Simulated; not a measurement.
# Timings for CH8NSi: PBE, CCSD(T) and more

CH8NSi has 11 atoms, and is taken here with a charge of +1 and with spin multiplicity 1. A run at the CCSD(T)/def2-TZVPP level (216 basis functions) needed 47 s, on 2 threads of an Intel Xeon.

Neighbour distances include: Si–N 1.85 Å, C–N 1.27 Å, Si–H 1.47 Å, N–H 1.02 Å. No bond of normal length joins CH6NSi and H2, which come within 2.79 Å. Single points, computed with an electronic-structure code. Settings: def2-TZVPP (216 functions). Hardware for each run: 2 threads of an Intel Xeon.

| Method | Energy (hartree) | Correlation energy (hartree) | HOMO–LUMO gap (eV) | Wall time | Notes |
| --- | --- | --- | --- | --- | --- |
| PBE-D4 | −386.62979 | – | – | 2.9 s |  |
| r²SCAN-D4 | −386.82438 | – | – | 4.9 s |  |
| B3LYP-D4 | −386.95657 | – | – | 4.5 s |  |
| PBE0-D4 | −386.67135 | – | 7.33 | 4.3 s |  |
| ωB97M-V | −386.82786 | – | – | 11 s |  |
| CCSD(T) | −386.27222 | −0.57739 | – | 47 s | 7 frozen orbitals |

At the same numerical settings on the same kind of machine, r²SCAN-D4 took about 1.7 times as long as PBE-D4, ωB97M-V about 3.6 times and CCSD(T) about 16 times.

The CCSD(T) run was launched with `dft run in.yaml --threads 2 --pin off --events-out ev --progress --plain --max-ram 4352MiB`.

Times are wall-clock times, each measured once on a host shared with other jobs, which makes it rough. The times of the program are those of a development build of December 2026. Unless noted, its times include a search for a lower state from other starts. The results hold for the settings shown, and need not be converged.
